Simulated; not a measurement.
# How long does CCSD(T) take for CH5AlBF?

CH5AlBF has 9 atoms, and is taken here as neutral and with spin multiplicity 1. A run at the CCSD(T)/def2-TZVPP level (205 basis functions) finished in 22 s, on 2 threads of an Intel Xeon 6975P-C (Granite Rapids).

Neighbour distances include: Al–F 1.65 Å, Al–C 2.04 Å, Al–B 2.22 Å, B–C 1.47 Å. Single points, computed with an electronic-structure code. Settings: def2-TZVPP (205 functions). Each run used 2 threads of an Intel Xeon 6975P-C (Granite Rapids).

| Method | Energy (hartree) | Correlation energy (hartree) | HOMO–LUMO gap (eV) | Wall time | Notes |
| --- | --- | --- | --- | --- | --- |
| PBE-D4 | −408.03923 | – | – | 1.6 s |  |
| r²SCAN-D4 | −408.26442 | – | – | 2.3 s |  |
| B3LYP-D4 | −408.41712 | – | – | 1.7 s |  |
| PBE0-D4 | −408.07768 | – | 6.60 | 1.7 s |  |
| ωB97M-V | −408.29073 | – | – | 4.6 s |  |
| CCSD(T) | −407.62879 | −0.67406 | – | 22 s | 8 frozen orbitals |

On like hardware and at like settings, r²SCAN-D4 took about 1.5 times as long as PBE-D4, ωB97M-V about 2.9 times and CCSD(T) about 14 times.

The CCSD(T) run was launched with `dft run in.yaml --threads 2 --pin off --events-out ev --progress --plain --max-ram 4352MiB`.

Each time is the wall time of a single run on a shared host, where other jobs can slow it. The program was a development build of December 2026, and later builds may differ in speed. Unless noted, its times include a search for a lower state from other starts. Results belong to these settings; their convergence is not shown here.
